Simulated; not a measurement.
# C4Y at 9 levels of theory: results, times and hardware

C4Y has 5 atoms, and is taken here with a charge of +1 and with spin multiplicity 1. A run at the CCSD(T)/def2-TZVPP level (180 basis functions) needed 37 s, on 4 threads of an Intel Xeon Platinum 8259CL (Cascade Lake), building on an earlier run. Every run below took under a minute.

Neighbour distances: Y–C 2.24 to 2.36 Å, C–C 1.27 to 1.38 Å. Single points, run with an electronic-structure code. Settings: no search from other starts. Each run used 4 threads of an Intel Xeon Platinum 8259CL (Cascade Lake).

| Method | Basis | Energy (hartree) | Correlation energy (hartree) | HOMO–LUMO gap (eV) | Wall time | Notes |
| --- | --- | --- | --- | --- | --- | --- |
| BLYP-D4 | def2-TZVP (164 functions) | −190.32215 | – | 2.86 | 2.2 s | core potential; started from an earlier run |
| PBE-D4 | def2-TZVP (164 functions) | −190.20322 | – | 3.06 | 2.4 s | core potential; started from an earlier run; also forces |
| r²SCAN-D4 | def2-TZVP (164 functions) | −190.31230 | – | 3.56 | 3.6 s | core potential; started from an earlier run |
| HF | STO-3G (47 functions) | −3446.69216 | – | 9.14 | 0.45 s |  |
| LC-ωPBE | def2-TZVP (164 functions) | −190.24182 | – | 9.31 | 2.7 s | core potential; started from an earlier run |
| PBE0-D4 | def2-TZVP (164 functions) | −190.18206 | – | 4.91 | 2.6 s | core potential; started from an earlier run |
| r²SCAN0-D4 | def2-TZVP (164 functions) | −190.25351 | – | 5.32 | 3.5 s | core potential; started from an earlier run |
| MP2 | def2-TZVP (164 functions) | −189.82244 | −0.81091 | – | 2.7 s | 4 frozen orbitals; core potential; started from an earlier run |
| CCSD(T) | def2-TZVPP (180 functions) | −189.88649 | −0.87334 | – | 37 s | 4 frozen orbitals; core potential; started from an earlier run |

No ratio to PBE-D4/def2-TZVP is drawn for the higher levels, since the runs differ in settings.

The CCSD(T)/def2-TZVPP run was launched with `dft run in.yaml --threads 4 --pin off --events-out ev --progress --plain --max-ram 4787MiB`.

Times are wall-clock times, each measured once on a host shared with other jobs, which makes it rough. The program was a development build of December 2026, and later builds may differ in speed. The results hold for the settings shown, and need not be converged.
